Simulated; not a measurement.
The cost of calculations on BSi2H5Cl

BSi2H5Cl has 9 atoms, and is taken here with a charge of +1 and with spin multiplicity 1. A run at the CCSD(T)/def2-SVP level (93 basis functions) finished in 12 s, on 1 thread of an AMD EPYC (Zen 3). Every run below took under a minute.

Neighbour distances: Si–Cl 2.01 Å, B–Si 1.90 to 1.93 Å, Si–H 1.48 to 1.49 Å, B–H 1.20 to 1.30 Å. Single points, computed with an electronic-structure code. Hardware for each run: 1 thread of an AMD EPYC (Zen 3).

Method   Basis                       Energy (hartree)  Correlation energy (hartree)  HOMO–LUMO gap (eV)  Wall time  Notes
PBE0     def2-TZVPD (214 functions)  −1066.35816       –                             5.13                32 s       also forces
MP2      def2-TZVPP (227 functions)  −1065.24930       −0.52146                      –                   20 s       16 frozen orbitals
CCSD(T)  def2-SVP (93 functions)     −1064.81371       −0.47930                      –                   12 s       16 frozen orbitals

No ratio to PBE0/def2-TZVPD is drawn for MP2/def2-TZVPP or CCSD(T)/def2-SVP, since the runs differ in settings.

Another geometry was used too. Neighbour distances: Si–Cl 1.99 Å, B–Si 1.96 Å, Si–H 1.47 Å, B–H 1.20 Å. Single point, computed with an electronic-structure code. Settings: def2-SVP (93 functions); no search from other starts. r²SCAN-D4 took 6.0 s on 1 thread of an AMD EPYC (Zen 3). Result: energy −1066.28807 hartree, HOMO–LUMO gap 3.69 eV.

The CCSD(T)/def2-SVP run was launched with:
    dft run input.yaml --threads 1 --pin off --max-ram 2610MiB --events-out events.jsonl --progress --plain --runs-dir runs

Times are wall-clock times, each measured once on a shared host, where other jobs can slow it. The times of the program are those of a development build of December 2026. Unless noted, its times include a search for a lower state from other starts. The results hold for the settings shown, and need not be converged.
